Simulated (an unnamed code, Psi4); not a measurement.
# What PBE0 cost for AlSnSiH6

AlSnSiH6 has 9 atoms, and is taken here as neutral and with spin multiplicity 2. A run at the PBE0-D4/def2-SVP level (92 basis functions) needed 15 s in Psi4, on 1 thread of an AMD EPYC 7R43 (Zen 3).

Neighbour distances include: Al–Sn 2.66 Å, Al–Si 2.46 Å, Sn–H 1.71 Å, Si–H 1.49 Å. Single point, computed with Psi4 1.11. Settings: def2-SVP (92 functions); unrestricted; density fitting; core potential. PBE0-D4 took 15 s on 1 thread of an AMD EPYC 7R43 (Zen 3). Result: energy −749.34703 hartree, dipole 0.77 D.

Another geometry was used too. Neighbour distances include: Al–Sn 2.67 Å, Al–Si 2.38 Å, Sn–H 1.73 Å, Si–H 1.49 Å. Single point, run with the unnamed code. Settings: def2-SVP (92 functions); unrestricted; core potential; PBE. Result: energy −749.27568 hartree.

The PBE0-D4 run was launched with `psi4 -n 1 alh6sisn.in alh6sisn.out`.

Times are wall-clock times, each measured once on a shared host, where other jobs can slow it. Results belong to these settings; their convergence is not shown here.
